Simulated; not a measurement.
# What PBE and HSE06 cost for B17N15

The system is a supercell of composition B17N15 with a charge of −1 per cell. A run at the HSE06 level (32 atoms, 1×1×1 shifted k mesh) needed 14 s, on 8 threads of an Intel Xeon Platinum 8559C (Emerald Rapids), building on an earlier run.

Cell: 32 atoms, edges of 6.277 Å, angles of 109.5°, 5.95 Å³ per atom. Single points with forces, run with an electronic-structure code. Settings: a 1×1×1 shifted k mesh; spin-polarised; total moment held. Hardware for each run: 8 threads of an Intel Xeon Platinum 8559C (Emerald Rapids).

| Method | Basis | Gap (eV) | Largest force (eV/Å) | Net moment (μB) | Wall time | Notes |
| --- | --- | --- | --- | --- | --- | --- |
| PBE | PAW (an earlier set), 550 eV | 0.79 | 0.017 | 1.00 | 2.4 s |  |
| r²SCAN | PAW (an earlier set), 500 eV | 1.33 | 0.191 | 1.00 | 4.0 s |  |
| HSE06 | PAW (an earlier set), 420 eV | 2.14 | 0.376 | 1.00 | 14 s | started from an earlier run; also populations, field gradients and analysis of states |

No ratio to PBE is drawn for r²SCAN or HSE06, since the runs differ in settings.

The HSE06 run was launched with `dft run input.yaml --threads 8 --pin off --max-ram 18841MiB --backend cpu --events-out ev --progress --plain --runs-dir out`.

Each time is the wall time of a single run on a host shared with other jobs, which makes it rough. The times of the program are those of a development build of December 2026. With spin, its times can include a search for a lower state. Gaps lie between the cell's highest filled and lowest empty level on the k mesh. The 1×1×1 mesh is coarse, and a denser one would cost more. The results hold for the settings shown, and need not be converged.
